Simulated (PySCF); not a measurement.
# How long does CAM-B3LYP take for C7H11HfO2?

C7H11HfO2 has 21 atoms, and is taken here with a charge of +1 and with spin multiplicity 1. A run at the CAM-B3LYP level (213 basis functions) needed 39 s in PySCF, on 4 threads of an Arm Neoverse V1, building on an earlier run. Every run below took under a minute.

Neighbour distances include: Hf–O 1.90 Å, Hf–C 2.47 to 2.50 Å, C–O 1.40 Å, C–C 1.41 to 1.43 Å. Single points with forces, computed with PySCF 2.14.0. Settings: Hf def2-SVP with ECP60, C def2-SVP, H def2-SVP, O def2-SVP (213 functions); density fitting; started from an earlier run. Each one ran with 4 threads of an Arm Neoverse V1.

| Method | Energy (hartree) | HOMO–LUMO gap (eV) | Wall time |
| --- | --- | --- | --- |
| CAM-B3LYP | −471.15017 | 6.57 | 39 s |
| ωB97X | −471.31127 | 8.73 | 40 s |

No cost ratio is given, because of a start from an earlier run.

The CAM-B3LYP run was launched with `OMP_NUM_THREADS=4 python run.py`.

Times are wall-clock times, each measured once on a host shared with other jobs, which makes it rough. Results belong to these settings; their convergence is not shown here.
